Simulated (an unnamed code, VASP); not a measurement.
# The cost of calculations on BeCu2O2

The system is a crystal of composition BeCu2O2. A relaxation of cell and atoms at the r²SCAN+rVV10 level (10 atoms, 6×6×6 k mesh) finished in 1.9 min in the unnamed code, on 4 threads of an Arm Neoverse V1.

Starting cell: 10 atoms, space group C2/m, edges of 5.321, 5.321 and 5.040 Å, angles of 95.6°, 95.6° and 127.4°, 11.06 Å³ per atom. Relaxation of cell and atoms, run with the unnamed code. Settings: plane waves to 500 eV with PAW; a 6×6×6 k mesh; no spin polarisation. r²SCAN+rVV10 took 1.9 min on 4 threads of an Arm Neoverse V1. Result: relaxed volume 11.03 Å³/atom, no gap.

The cell is the same as at the start above. Single point with forces and stress, run with VASP 6.6.1. Settings: plane waves to 600 eV with PAW (Be, Cu, O); a 6×6×4 k mesh; no spin polarisation; PBEsol. Result: no gap, pressure 0.4 GPa, largest force 0.031 eV/Å.

The r²SCAN+rVV10 run was launched with `dft run input.yaml --threads 4 --pin off --max-ram 4608MiB --backend cpu --events-out ev --progress --plain --runs-dir out`.

Times are wall-clock times, each measured once on a host shared with other jobs, which makes it rough. The unnamed code was a development build of December 2026, and later builds may differ in speed. The results hold for the settings shown, and need not be converged.
